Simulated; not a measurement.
# Ga16As13P3: results and run times by method

The system is a periodic cell of composition Ga16As13P3. A run at the HSE06 level (64 atoms, 1×1×1 shifted k mesh) needed 60 s, on one NVIDIA GB300 GPU and 8 threads of an Arm Neoverse V2. Every run below took under five minutes.

Cell: 64 atoms, space group Cm, edges of 11.233 Å, angles of 90°, 22.15 Å³ per atom. Single point with forces, populations and analysis of states, run with an electronic-structure code. Settings: plane waves to 420 eV with PAW; a 1×1×1 shifted k mesh; no spin polarisation; symmetry off. HSE06 took 60 s on one NVIDIA GB300 GPU and 8 threads of an Arm Neoverse V2. Result: gap 2.29 eV, largest force 0.041 eV/Å.

Starting cell: 64 atoms, space group P1, edges of 11.236 Å, angles of 90°, 22.16 Å³ per atom. Relaxation of the atoms and part of the cell, run with an electronic-structure code. Further output: populations. Settings: plane waves to 420 eV with PAW; a 1×1×1 shifted k mesh; no spin polarisation; symmetry off. PBEsol took 8.4 s on one NVIDIA GB300 GPU and 8 threads of an Arm Neoverse V2. Result: relaxed volume 22.15 Å³/atom, gap 1.37 eV.

The HSE06 run was launched with `dft run in.yaml --threads 8 --pin off --max-ram 118750MiB --runs-dir r --events-out ev --progress --plain --backend cuda --devices 0,`.

Each time is the wall time of a single run on a host shared with other jobs, which makes it rough. Other jobs may have used the GPU too. The times of the program are those of a development build of December 2026. Gaps are read on the k mesh, which can miss the band edges. The results hold for the settings shown, and need not be converged.
